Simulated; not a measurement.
# What PBE and HSE06 cost for Zn64HS63

The system is a supercell of composition Zn64HS63. A run at the HSE06 level (128 atoms, 1×1×1 shifted k mesh) needed 4.6 min, on one NVIDIA H100 GPU and 4 threads of an AMD EPYC 7R13 (Zen 3), building on an earlier run. Every run below took under five minutes.

Cell: 128 atoms, edges of 15.397 Å, angles of 60°, 20.16 Å³ per atom. Single points with forces, computed with an electronic-structure code. Settings: spin-polarised; total moment held. Hardware for each run: one NVIDIA H100 GPU and 4 threads of an AMD EPYC 7R13 (Zen 3).

| Method | Basis | k mesh | Gap (eV) | Largest force (eV/Å) | Net moment (μB) | Wall time | Notes |
| --- | --- | --- | --- | --- | --- | --- | --- |
| PBE | PAW (an earlier set), 420 eV | 2×2×2 shifted | none | 0.188 | 1.00 | 91 s | started from an earlier run; also populations, field gradients and analysis of states |
| r²SCAN | PAW (an earlier set), 500 eV | 1×1×1 shifted | 0.03 | 0.053 | 1.00 | 10 s |  |
| HSE06 | PAW (an earlier set), 420 eV | 1×1×1 shifted | – | 0.067 | – | 4.6 min | started from an earlier run; also populations, field gradients and analysis of states |

No ratio to PBE is drawn for r²SCAN or HSE06, since the runs differ in settings. At one k point in this cell, the results of HSE06 may be off.

Each time is the wall time of a single run on a shared host, where other jobs can slow it. Other jobs may have used the GPU too. The times of the program are those of a development build of December 2026. With spin, its times can include a search for a lower state. Gaps lie between the cell's highest filled and lowest empty level on the k mesh. The results hold for the settings shown, and need not be converged.
